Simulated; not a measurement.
What PBE and RPA@PBE cost for BSi2

BSi2 has 3 atoms, and is taken here as neutral and with spin multiplicity 6, which need not be its ground state. A run at the RPA@PBE/cc-pVTZ level (98 basis functions) finished in 5.5 s, on one NVIDIA H100 GPU and 2 threads of an AMD EPYC 7R13 (Zen 3).

Neighbour distances: B–Si 1.95 Å. Single points, computed with an electronic-structure code.

Method   Basis                   Energy (hartree)  Correlation energy (hartree)  Wall time  Hardware                                               Notes
PBE      cc-pVDZ (50 functions)  −603.26073        –                             0.93 s     1 thread, Intel Xeon Platinum 8488C (Sapphire Rapids)  unrestricted
revPBE   cc-pVDZ (50 functions)  −603.47743        –                             0.81 s     1 thread, Intel Xeon Platinum 8488C (Sapphire Rapids)  unrestricted
B97M-V   cc-pVDZ (50 functions)  −603.45952        –                             3.0 s      1 thread, Intel Xeon Platinum 8488C (Sapphire Rapids)  unrestricted
r²SCAN   cc-pVDZ (50 functions)  −603.52165        –                             2.0 s      1 thread, Intel Xeon Platinum 8488C (Sapphire Rapids)  unrestricted
HF       cc-pVDZ (50 functions)  −602.34901        –                             1.2 s      1 thread, Intel Xeon Platinum 8488C (Sapphire Rapids)  unrestricted
B3LYP    cc-pVDZ (50 functions)  −603.61972        –                             1.1 s      1 thread, Intel Xeon Platinum 8488C (Sapphire Rapids)  unrestricted
PBE0     cc-pVDZ (50 functions)  −603.30995        –                             1.1 s      1 thread, Intel Xeon Platinum 8488C (Sapphire Rapids)  unrestricted
ωB97M-V  cc-pVDZ (50 functions)  −603.52514        –                             6.5 s      1 thread, Intel Xeon Platinum 8488C (Sapphire Rapids)  unrestricted
B2PLYP   cc-pVDZ (50 functions)  −603.30372        –                             2.8 s      1 thread, Intel Xeon Platinum 8488C (Sapphire Rapids)  11 frozen orbitals; unrestricted
MP2      6-31G (35 functions)    −602.37857        −0.10166                      1.9 s      1 thread, Intel Xeon Platinum 8488C (Sapphire Rapids)  no frozen orbitals; restricted open-shell; also forces
RPA@PBE  cc-pVDZ (50 functions)  −602.69556        −0.38134                      1.6 s      1 thread, Intel Xeon Platinum 8488C (Sapphire Rapids)  11 frozen orbitals; unrestricted
RPA@PBE  cc-pVTZ (98 functions)  −602.79592        −0.46757                      5.5 s      1 × NVIDIA H100 + 2 threads, AMD EPYC 7R13 (Zen 3)     11 frozen orbitals; unrestricted

No ratio to PBE/cc-pVDZ is drawn for the higher levels, because of different hardware or settings or searches for a lower state.

The RPA@PBE/cc-pVTZ run was launched with:
    dft run in.yaml --threads 2 --pin off --events-out ev --progress --plain --max-ram 24576MiB --backend cuda --devices 0, --max-vram 18GiB

Each time is the wall time of a single run on a shared host, where other jobs can slow it. Other jobs may have used the GPU too. The program was a development build of December 2026, and later builds may differ in speed. Unless noted, its times include a search for a lower state from other starts. Results belong to these settings; their convergence is not shown here.
